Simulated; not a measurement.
# C2H8AlBrSi at 3 levels of theory: results, times and hardware

C2H8AlBrSi (SMILES [SiH3][CH2][AlH-]1[CH2][Br+]1) has 13 atoms, and is taken here as neutral and with spin multiplicity 1. A run at the CCSD(T)/def2-SVP level (136 basis functions) finished in 62 s, on 2 threads of an AMD EPYC (Zen 3). Every run below took under five minutes.

Neighbour distances include: Al–Br 2.74 Å, C–Br 2.04 Å, Si–C 1.88 Å, Al–C 1.96 to 1.97 Å. Single points, run with an electronic-structure code. Each one ran with 2 threads of an AMD EPYC (Zen 3).

| Method | Basis | Energy (hartree) | Correlation energy (hartree) | Wall time | Notes |
| --- | --- | --- | --- | --- | --- |
| MP2 | def2-TZVPP (306 functions) | −3184.55217 | −0.83636 | 31 s | 21 frozen orbitals |
| CCSD(T) | def2-SVP (136 functions) | −3183.88992 | −0.76544 | 62 s | 21 frozen orbitals |

No ratio is drawn from the two times, since the runs differ in settings.

Another geometry was used too. Neighbour distances include: Al–Br 2.50 Å, C–Br 2.03 Å, Si–C 1.91 Å, Al–C 1.98 to 2.01 Å. Single point, computed with an electronic-structure code. Settings: def2-SVP (136 functions); no search from other starts. r²SCAN-D4 took 6.3 s on 2 threads of an AMD EPYC (Zen 3). Result: energy −3186.45244 hartree, HOMO–LUMO gap 5.27 eV.

The CCSD(T)/def2-SVP run was launched with `dft run input.yaml --threads 2 --pin off --max-ram 5220MiB --events-out events.jsonl --progress --plain --runs-dir runs`.

Each time is the wall time of a single run on a shared host, where other jobs can slow it. The program was a development build of December 2026, and later builds may differ in speed. Unless noted, its times include a search for a lower state from other starts. The results hold for the settings shown, and need not be converged.
